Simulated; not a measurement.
# AlBSiH2 at 2 levels of theory: results, times and hardware

AlBSiH2 has 5 atoms, and is taken here as neutral and with spin multiplicity 1. A run at the r²SCAN-D4/def2-SVP level (60 basis functions) needed 1.4 s, on 1 thread of an Arm Neoverse V1. Every run below took under ten seconds.

Neighbour distances: Al–Si 2.39 Å, B–Si 1.88 Å, B–H 1.18 Å. Single points, computed with an electronic-structure code. Hardware for each run: 1 thread of an Arm Neoverse V1.

| Method | Basis | Energy (hartree) | Wall time | Notes |
| --- | --- | --- | --- | --- |
| r²SCAN-D4 | def2-SVP (60 functions) | −557.57558 | 1.4 s | no search from other starts |
| HF | STO-3G (25 functions) | −549.96508 | 0.14 s |  |

No ratio is drawn from the two times, since the runs differ in settings.

The r²SCAN-D4/def2-SVP run was launched with `dft run input.yaml --threads 1 --pin off --max-ram 2610MiB --events-out events.jsonl --progress --plain --runs-dir runs`.

Times are wall-clock times, each measured once on a shared host, where other jobs can slow it. The program was a development build of December 2026, and later builds may differ in speed. Unless noted, its times include a search for a lower state from other starts. The results hold for the settings shown, and need not be converged.
